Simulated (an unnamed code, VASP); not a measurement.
# Pt26: results and run times by method

The system is a supercell of composition Pt26. A relaxation of the atoms at the r²SCAN level (26 atoms, 4×4×4 k mesh) finished in 36 s in the unnamed code, on 8 threads of an Intel Xeon 6975P-C (Granite Rapids).

Starting cell: 26 atoms, edges of 8.358 Å, angles of 60°, 15.88 Å³ per atom. Relaxation of the atoms, run with the unnamed code. Further output: fields on a grid. Settings: plane waves to 500 eV with PAW; a 4×4×4 k mesh; no spin polarisation. r²SCAN took 36 s on 8 threads of an Intel Xeon 6975P-C (Granite Rapids). Result: no gap.

Another structure of this composition, at the start: 26 atoms, edges of 8.260 Å, angles of 60°, 15.33 Å³ per atom. Relaxation of the atoms, computed with VASP 6.6.1. Settings: plane waves to 520 eV with PAW (Pt); a 4×4×4 k mesh; no spin polarisation; LDA. Result: no gap.

The r²SCAN run was launched with `dft run input.yaml --threads 8 --pin off --max-ram 20480MiB --backend cpu --events-out ev --progress --plain --runs-dir out`.

Each time is the wall time of a single run on a shared host, where other jobs can slow it. The times of the unnamed code are those of a development build of December 2026. Results belong to these settings; their convergence is not shown here.
